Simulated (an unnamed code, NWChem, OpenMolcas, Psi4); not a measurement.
What PBE and CCSD(T) cost for AlNH2Cl

AlNH2Cl (SMILES [NH2][Al][Cl]) has 5 atoms, and is taken here as neutral and with spin multiplicity 2. A run at the CCSD(T)/aug-cc-pVDZ level (95 basis functions) took 78 s in the unnamed code, on 1 thread of an Arm Neoverse N1.

Neighbour distances: Al–Cl 2.12 Å, Al–N 1.76 Å, N–H 1.01 Å. Single points, computed with the unnamed code. Settings: unrestricted.

Method    Basis                       Energy (hartree)  Correlation energy (hartree)  Wall time  Hardware                         Notes
BLYP      aug-cc-pVDZ (95 functions)  −758.64135        –                             21 s       1 thread, Arm Neoverse N1
PBE       aug-cc-pVDZ (95 functions)  −758.26936        –                             17 s       1 thread, Arm Neoverse N1
r²SCAN    aug-cc-pVDZ (95 functions)  −758.57888        –                             41 s       1 thread, Arm Neoverse N1
HF        aug-cc-pVDZ (95 functions)  −757.13100        –                             7.8 s      1 thread, Arm Neoverse N1
B3LYP     aug-cc-pVDZ (95 functions)  −758.69955        –                             27 s       1 thread, Arm Neoverse N1
PBE0      aug-cc-pVDZ (95 functions)  −758.33570        –                             25 s       1 thread, Arm Neoverse N1
ωB97M-V   aug-cc-pVDZ (95 functions)  −758.60370        –                             3.1 min    1 thread, Arm Neoverse N1
B2PLYP    aug-cc-pVDZ (95 functions)  −758.35196        –                             30 s       1 thread, Arm Neoverse N1        11 frozen orbitals
MP2       aug-cc-pVDZ (95 functions)  −757.50556        −0.37457                      7.5 s      1 thread, Arm Neoverse N1        11 frozen orbitals
RPA@PBE   aug-cc-pVDZ (95 functions)  −757.71482        −0.60924                      29 s       1 thread, Arm Neoverse N1        11 frozen orbitals
CCSD(T)   aug-cc-pVDZ (95 functions)  −757.54266        −0.41167                      78 s       1 thread, Arm Neoverse N1        11 frozen orbitals
CCSDT     STO-3G (25 functions)       −748.65278        −0.08349                      0.98 s     1 thread, Arm Neoverse V2        11 frozen orbitals
CCSDT(Q)  STO-3G (25 functions)       −748.65274        −0.08346                      1.4 s      1 thread, Arm Neoverse V2        11 frozen orbitals
CCSDTQ    STO-6G (25 functions)       −754.55522        −0.08329                      55 s       1 thread, AMD EPYC 9R45 (Zen 5)  11 frozen orbitals
full CI   STO-3G (25 functions)       −748.65267        –                             51 s       1 thread, Arm Neoverse V2        11 frozen orbitals

No ratio to PBE/aug-cc-pVDZ is drawn for the higher levels, because of different hardware or settings or searches for a lower state. MP2/aug-cc-pVDZ gives 91 % of the correlation energy of CCSD(T)/aug-cc-pVDZ.

The geometry is the same as above. Single points, run with Psi4 1.11. Settings: aug-cc-pVDZ (95 functions); unrestricted.

Method  Energy (hartree)  Correlation energy (hartree)  Dipole (D)  Hardware                                               Notes
PBE     −758.26936        –                             2.26        1 thread, Intel Xeon Platinum 8581C (Emerald Rapids)
r²SCAN  −758.57878        –                             2.32        1 thread, Intel Xeon Platinum 8581C (Emerald Rapids)   also forces
HF      −757.13100        –                             2.40        1 thread, Intel Xeon Platinum 8488C (Sapphire Rapids)  also forces
HSE06   −758.37314        –                             2.32        1 thread, Intel Xeon 6975P-C (Granite Rapids)          also forces
B2PLYP  −758.35197        –                             –           1 thread, Intel Xeon Platinum 8581C (Emerald Rapids)   11 frozen orbitals; density fitting for correlation
MP2     −757.50556        −0.37457                      –           1 thread, Intel Xeon Platinum 8488C (Sapphire Rapids)  11 frozen orbitals
MP3     −757.52805        −0.39706                      –           1 thread, Intel Xeon 6975P-C (Granite Rapids)          11 frozen orbitals
CCSD    −757.53051        −0.39951                      –           1 thread, Intel Xeon Platinum 8488C (Sapphire Rapids)  11 frozen orbitals

MP2 gives 94 % of the correlation energy of CCSD.

The geometry is the same as above. Single points, computed with OpenMolcas 26.06. Settings: aug-cc-pVDZ (95 functions). Each one ran with 1 thread of an Intel Xeon 6975P-C (Granite Rapids).

Method   Energy (hartree)  Dipole (D)  Notes
PBE      −758.26936        2.26        unrestricted; also forces
r²SCAN   −758.57886        2.32        unrestricted
HF       −757.13100        2.40        unrestricted; also forces
PBE0     −758.33570        2.32        unrestricted; also forces
CCSD(T)  −757.54262        –           11 frozen orbitals; restricted open-shell

The geometry is the same as above. Single points, run with NWChem 7.3.0. Settings: unrestricted.

Method  Basis                       Energy (hartree)  Correlation energy (hartree)  Dipole (D)  Hardware                                               Notes
PBE     def2-SVP (60 functions)     −757.98891        –                             2.38        1 thread, Intel Xeon Platinum 8488C (Sapphire Rapids)
HF      aug-cc-pVDZ (95 functions)  −757.13100        –                             2.40        1 thread, AMD EPYC 9R45 (Zen 5)                        also forces
PBE0    def2-SVP (60 functions)     −758.05620        –                             2.46        1 thread, Intel Xeon Platinum 8259CL (Cascade Lake)    also forces
MP2     aug-cc-pVDZ (95 functions)  −757.50556        −0.37457                      –           1 thread, AMD EPYC 9R45 (Zen 5)                        11 frozen orbitals; also forces
CCSD    6-31G (39 functions)        −757.21574        −0.19151                      –           1 thread, Intel Xeon Platinum 8259CL (Cascade Lake)    11 frozen orbitals

No ratio to PBE/def2-SVP is drawn for PBE0/def2-SVP, MP2/aug-cc-pVDZ or CCSD/6-31G, since the runs differ in hardware and settings.

The CCSD(T)/aug-cc-pVDZ (unnamed code) run was launched with:
    dft run molecule.yaml --threads 1 --pin off --max-ram 3480MiB --events-out events.jsonl --progress --plain --runs-dir runs

Each time is the wall time of a single run on a host shared with other jobs, which makes it rough. The times of the unnamed code are those of a development build of December 2026. Unless noted, its times include a search for a lower state from other starts. Results belong to these settings; their convergence is not shown here.
